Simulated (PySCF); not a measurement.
Timings for C5H10NSi: HCTH407 and PBE0

C5H10NSi (SMILES CC(C)(C)[SiH-]C#N) has 17 atoms, and is taken here with a charge of −1 and with spin multiplicity 1. An NMR calculation at the PBE0/pcSseg-1 level (176 basis functions) took 28 s in PySCF, on 1 thread of an Arm Neoverse V1. Every run below took under a minute.

Neighbour distances include: Si–C 1.84 to 1.92 Å, C–N 1.16 Å, C–C 1.52 to 1.53 Å, Si–H 1.49 Å. NMR calculations, run with PySCF 2.14.0 (with in-house routines). Settings: density fitting. Each one ran with 1 thread of an Arm Neoverse V1.

Method   Basis                     Mean C shielding (ppm)  Mean H shielding (ppm)  HOMO–LUMO gap (eV)  Wall time  Notes
HCTH407  6-31G (87 functions)      144.5                   31.43                   3.44                18 s
PBE0     pcSseg-1 (176 functions)  132.3                   30.34                   4.91                28 s       also field gradients and a triplet excitation

No ratio is drawn from the two times, since the runs differ in settings.

Each time is the wall time of a single run on a shared host, where other jobs can slow it. The results hold for the settings shown, and need not be converged.
